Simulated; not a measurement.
# What PBE and RPA@PBE cost for C11H14O3SnW

C11H14O3SnW has 30 atoms, and is taken here as neutral and with spin multiplicity 1. A run at the RPA@PBE/def2-TZVP level (608 basis functions) took 12 s, on one NVIDIA H100 GPU and 2 threads of an AMD EPYC 7R13 (Zen 3), building on an earlier run. Every run below took under a minute.

Neighbour distances include: W–Sn 2.90 Å, W–C 1.98 to 2.40 Å, Sn–C 2.17 to 2.19 Å, C–O 1.17 Å. Single points, computed with an electronic-structure code. Settings: no search from other starts; core potential. Each one ran with one NVIDIA H100 GPU and 2 threads of an AMD EPYC 7R13 (Zen 3).
- PBE-D4 (def2-TZVP, 608 functions; density fitting; started from an earlier run; also forces): 6.5 s; energy −934.36396 hartree, HOMO–LUMO gap 3.37 eV, dipole 4.49 D
- r²SCAN-D4 (def2-TZVP, 608 functions; density fitting; started from an earlier run; also forces): 7.0 s; energy −934.84442 hartree, HOMO–LUMO gap 3.67 eV, dipole 4.67 D
- PBE0-D3(BJ)-ATM (def2-SVPD, 468 functions; density fitting; also forces): 4.7 s; energy −933.61932 hartree, dipole 4.73 D
- MP2 (def2-TZVP, 608 functions; 18 frozen orbitals; started from an earlier run): 6.0 s; energy −932.64280 hartree, correlation energy −3.30738 hartree
- RPA@PBE (def2-TZVP, 608 functions; 18 frozen orbitals; started from an earlier run): 12 s; energy −934.03906 hartree, correlation energy −4.89513 hartree

No ratio to PBE-D4/def2-TZVP is drawn for the higher levels, because of different settings or a start from an earlier run.

The RPA@PBE/def2-TZVP run was launched with `dft run in.yaml --threads 2 --pin off --events-out ev --progress --plain --max-ram 31744MiB --backend cuda --devices 0, --max-vram 18GiB`.

Each time is the wall time of a single run on a host shared with other jobs, which makes it rough. Other jobs may have used the GPU too. The program was a development build of December 2026, and later builds may differ in speed. The results hold for the settings shown, and need not be converged.
